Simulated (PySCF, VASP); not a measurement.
# The cost of calculations on CH3BrF2Ge

The system is CH3BrF2Ge in a periodic box. A run at the G₀W₀@PBE0 level (8 atoms, 1×1×1 k mesh) needed 83 s in PySCF, on 2 threads of an Intel Xeon at 2.7 GHz, building on an earlier run.

Cell: 8 atoms, edges of 13.000 Å, angles of 90°. Single points, run with PySCF 2.14.0. Settings: Gaussian basis 6-31g* (all-electron); a 1×1×1 k mesh; no spin polarisation; integrals read from an earlier run. Hardware for each run: 2 threads of an Intel Xeon at 2.7 GHz.
- RPA@PBE (21 frozen bands; time includes a second solve with a finite-size correction): 2.0 min; correlation energy −4.699 eV/atom
- G₀W₀@PBE0 (21 frozen bands): 83 s; gap 12.19 eV

No ratio is drawn from the two times, because of a start from an earlier run. The 12.19 eV of G₀W₀@PBE0 is a quasiparticle gap; its starting point has 7.83 eV.

Cell: 8 atoms, edges of 13.000 Å, angles of 90°. Its atoms' positions may differ from those above. Single points with forces and stress, run with VASP 6.6.1. Settings: a 1×1×1 k mesh; no spin polarisation. Hardware for each run: 1 MPI rank on an Intel Xeon 6975P-C (Granite Rapids).
- PBE (plane waves to 520 eV with PAW (Br, C, F, Ge_d, H); also fields on a grid): gap 5.50 eV, largest force 0.795 eV/Å
- B3LYP (plane waves to 900 eV with PAW (Br, C_h, F_h, Ge_h, H_h)): gap 7.19 eV, largest force 0.491 eV/Å

B3LYP includes a first step with PBE.

The G₀W₀@PBE0 run was launched with `OMP_NUM_THREADS=2 python -u run.py > log`.

Times are wall-clock times, each measured once on a shared host, where other jobs can slow it. Gaps lie between the cell's highest filled and lowest empty level on the k mesh. Results belong to these settings; their convergence is not shown here.
